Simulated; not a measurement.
# CHBN at 6 levels of theory: results, times and hardware

CHBN has 4 atoms, and is taken here with a charge of −1 and with spin multiplicity 1. A run at the CCSD(T)/def2-TZVPPD level (128 basis functions) finished in 3.9 s, on 2 threads of an Arm Neoverse V1. Every run below took under ten seconds.

Neighbour distances: C–N 1.31 Å, B–N 1.44 Å, B–C 1.64 Å, N–H 1.02 Å. Single points, computed with an electronic-structure code. Settings: def2-TZVPPD (128 functions). Each run used 2 threads of an Arm Neoverse V1.

| Method | Energy (hartree) | Correlation energy (hartree) | HOMO–LUMO gap (eV) | Wall time | Notes |
| --- | --- | --- | --- | --- | --- |
| PBE-D4 | −118.06010 | – | – | 0.95 s |  |
| r²SCAN-D4 | −118.13617 | – | – | 2.0 s |  |
| B3LYP-D4 | −118.22095 | – | – | 1.3 s |  |
| PBE0-D4 | −118.06307 | – | 3.59 | 1.1 s |  |
| ωB97M-V | −118.17609 | – | – | 3.9 s |  |
| CCSD(T) | −117.95142 | −0.48184 | – | 3.9 s | 3 frozen orbitals |

On like hardware and at like settings, ωB97M-V took about 2.0 times as long as r²SCAN-D4, and CCSD(T) about 2.0 times. The highest filled level lies above zero in at least one run, where the extra charge is then held only by the finite basis.

The CCSD(T) run was launched with `dft run in.yaml --threads 2 --pin off --events-out ev --progress --plain --max-ram 4352MiB`.

Times are wall-clock times, each measured once on a shared host, where other jobs can slow it. The program was a development build of December 2026, and later builds may differ in speed. Unless noted, its times include a search for a lower state from other starts. Results belong to these settings; their convergence is not shown here.
